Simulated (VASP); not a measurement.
# Timings for Li6PS5I: PBE and r²SCAN

The system is a crystal of composition Li6PS5I. A run at the r²SCAN level (13 atoms, 5×5×5 k mesh) needed 12 min in VASP, with 1 MPI rank on an Intel Xeon Platinum 8488C (Sapphire Rapids).

Cell: 13 atoms, space group F-43m, edges of 7.321 Å, angles of 60°, 21.34 Å³ per atom. Single points with forces, stress and field gradients, run with VASP 6.6.1. Settings: plane waves to 520 eV with PAW (I, Li_sv, P, S); a 5×5×5 k mesh; no spin polarisation. Hardware for each run: 1 MPI rank on an Intel Xeon Platinum 8488C (Sapphire Rapids).

| Method | Gap (eV) | Largest force (eV/Å) | Wall time |
| --- | --- | --- | --- |
| PBE | 2.05 | 0.041 | 5.2 min |
| r²SCAN | 2.41 | 0.244 | 12 min |

No ratio is drawn from the two times, because of possibly different loads on the hosts. From PBE to r²SCAN the gap goes from 2.05 to 2.41 eV. The time of r²SCAN includes a first step with PBE, which took 2.5 min.

Each step of the r²SCAN run was launched with `mpirun -np 1 vasp_std > vasp.out`.

Times are wall-clock times, each measured once on a shared host, where other jobs can slow it. Gaps are read on the k mesh, which can miss the band edges. Results belong to these settings; their convergence is not shown here.
